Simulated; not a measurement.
# How long does B3LYP take for CH6GaN?

CH6GaN has 9 atoms, and is taken here as neutral and with spin multiplicity 1. A geometry optimisation at the B3LYP-D4/def2-SVP level (90 basis functions) finished in 19 s, on 2 threads of an Arm Neoverse V1. Every run below took under a minute.

Neighbour distances at the start: Ga–C 2.05 Å, N–H 1.02 to 1.04 Å, C–H 1.11 Å. No bond of normal length joins CH3Ga and NH3, which come within 2.78 Å. Geometry optimisation, run with an electronic-structure code. Settings: def2-SVP (90 functions). B3LYP-D4 took 19 s on 2 threads of an Arm Neoverse V1. Result: energy −2021.05966 hartree, dipole 4.34 D.

Neighbour distances at the start: Ga–C 2.07 Å, N–H 1.03 to 1.04 Å, C–H 1.11 Å. No bond of normal length joins CH3Ga and NH3, which come within 2.77 Å. Geometry optimisation, computed with an electronic-structure code. Settings: def2-SVP (90 functions). PBE took 26 s on 2 threads of an Arm Neoverse V2. Result: energy −2020.55780 hartree, dipole 0.39 D.

The B3LYP-D4 run was launched with `dft run input.yaml --threads 2 --pin off --max-ram 3072MiB --backend cpu --events-out ev --progress --plain --runs-dir out`.

Each time is the wall time of a single run on a shared host, where other jobs can slow it. The program was a development build of December 2026, and later builds may differ in speed. Unless noted, its times include a search for a lower state from other starts. The results hold for the settings shown, and need not be converged.
